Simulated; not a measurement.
# Ni3Zn: results and run times by method

The system is a crystal of composition Ni3Zn. A relaxation of cell and atoms at the r²SCAN level (4 atoms, 18×18×18 k mesh) needed 11 min, on 4 threads of an AMD EPYC 7R43 (Zen 3).

Starting cell: 4 atoms, space group I4/mmm, edges of 4.274 Å, angles of 130.5°, 130.5° and 72.7°, 11.04 Å³ per atom. Relaxations of cell and atoms, computed with an electronic-structure code. Further output: populations. Settings: spin-polarised.
- PBE (plane waves to 520 eV with PAW; 16×16×16 mesh): 4.0 min on 4 threads of an Arm Neoverse V1; relaxed volume 11.45 Å³/atom, no gap, net moment 1.17 μB
- PBEsol (plane waves to 520 eV with PAW; 16×16×16 mesh; also fields on a grid): 7.2 min on 4 threads of an Arm Neoverse N1; relaxed volume 10.89 Å³/atom, no gap, net moment 1.07 μB
- r²SCAN (plane waves to 500 eV with PAW; 18×18×18 mesh): 11 min on 4 threads of an AMD EPYC 7R43 (Zen 3); relaxed volume 11.03 Å³/atom, no gap, net moment 1.54 μB

No ratio to PBE is drawn for r²SCAN, since the runs differ in hardware and settings.

The r²SCAN run was launched with `dft run input.yaml --threads 4 --pin off --max-ram 10240MiB --backend cpu --events-out ev --progress --plain --runs-dir out`.

Times are wall-clock times, each measured once on a shared host, where other jobs can slow it. The times of the program are those of a development build of December 2026. With spin, its times can include a search for a lower state. Some runs may not have reached the lowest state. The results hold for the settings shown, and need not be converged.
